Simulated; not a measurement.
Be5Sc: results and run times by method

The system is a crystal of composition Be5Sc. A relaxation of cell and atoms at the r²SCAN level (6 atoms, 12×12×10 k mesh) needed 78 s, on 1 thread of an Arm Neoverse V1. Every run below took under five minutes.

Starting cell: 6 atoms, space group P6/mmm, edges of 4.537, 4.537 and 3.530 Å, angles of 90°, 90° and 120°, 10.49 Å³ per atom. Relaxations of cell and atoms, run with an electronic-structure code. Settings: a 12×12×10 k mesh; no spin polarisation.

Method  Basis        Relaxed volume (Å³/atom)  Gap (eV)  Wall time  Hardware
PBE     PAW, 420 eV  10.39                     none      27 s       1 thread, Arm Neoverse V2
r²SCAN  PAW, 500 eV  10.41                     none      78 s       1 thread, Arm Neoverse V1

No ratio is drawn from the two times, since the runs differ in hardware and settings.

The r²SCAN run was launched with:
    dft run input.yaml --threads 1 --pin off --max-ram 2560MiB --backend cpu --events-out ev --progress --plain --runs-dir out

Each time is the wall time of a single run on a shared host, where other jobs can slow it. The program was a development build of December 2026, and later builds may differ in speed. The results hold for the settings shown, and need not be converged.
